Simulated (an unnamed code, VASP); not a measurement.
# How long does HSE06 take for Li7CaNb8O24?

The system is a supercell of composition Li7CaNb8O24 with a charge of −1 per cell. A run at the HSE06 level (40 atoms, 1×1×1 shifted k mesh) took 67 s in the unnamed code, on 8 threads of an Intel Xeon 6975P-C (Granite Rapids), building on an earlier run.

Cell: 40 atoms, edges of 5.550, 11.101 and 11.101 Å, angles of 55.7°, 10.90 Å³ per atom. Single points with forces, run with the unnamed code. Settings: a 1×1×1 shifted k mesh; spin-polarised; total moment held. Each run used 8 threads of an Intel Xeon 6975P-C (Granite Rapids).

| Method | Basis | Gap (eV) | Largest force (eV/Å) | Net moment (μB) | Wall time | Notes |
| --- | --- | --- | --- | --- | --- | --- |
| PBE | PAW (an earlier set), 550 eV | 0.19 | 0.022 | 2.00 | 7.8 s |  |
| r²SCAN | PAW (an earlier set), 500 eV | 0.33 | 0.133 | 2.00 | 11 s |  |
| HSE06 | PAW (an earlier set), 420 eV | 0.78 | 0.400 | 2.00 | 67 s | started from an earlier run; also populations, field gradients and analysis of states |

No ratio to PBE is drawn for r²SCAN or HSE06, since the runs differ in settings. At one k point in this cell, the results of HSE06 may be off.

Cell: 40 atoms, edges of 5.550, 11.101 and 11.101 Å, angles of 55.7°, 10.90 Å³ per atom. Its atoms' positions may differ from those above. Single points with forces and stress, run with VASP 6.6.1. Settings: a 1×1×1 shifted k mesh; no spin polarisation.

| Method | Basis | Largest force (eV/Å) | Hardware | Notes |
| --- | --- | --- | --- | --- |
| PBE | PAW (Ca_sv, Li_sv, Nb_sv, O), 650 eV | 0.071 | 1 MPI rank, Intel Xeon 6975P-C (Granite Rapids) | symmetry off |
| r²SCAN | PAW (Ca_sv, Li_sv, Nb_sv, O), 520 eV | 0.165 | 1 MPI rank, Intel Xeon Platinum 8259CL (Cascade Lake) |  |
| HSE06 | PAW (Ca_sv, Li_sv, Nb_sv, O), 650 eV | 0.472 | 1 MPI rank, AMD EPYC (Zen 5) | PRECFOCK = Fast; symmetry off |

The HSE06 (unnamed code) run was launched with `dft run input.yaml --threads 8 --pin off --max-ram 19783MiB --backend cpu --events-out ev --progress --plain --runs-dir out`.

Times are wall-clock times, each measured once on a host shared with other jobs, which makes it rough. The times of the unnamed code are those of a development build of December 2026. With spin, its times can include a search for a lower state. Gaps lie between the cell's highest filled and lowest empty level on the k mesh. The 1×1×1 mesh is coarse, and a denser one would cost more. The results hold for the settings shown, and need not be converged.
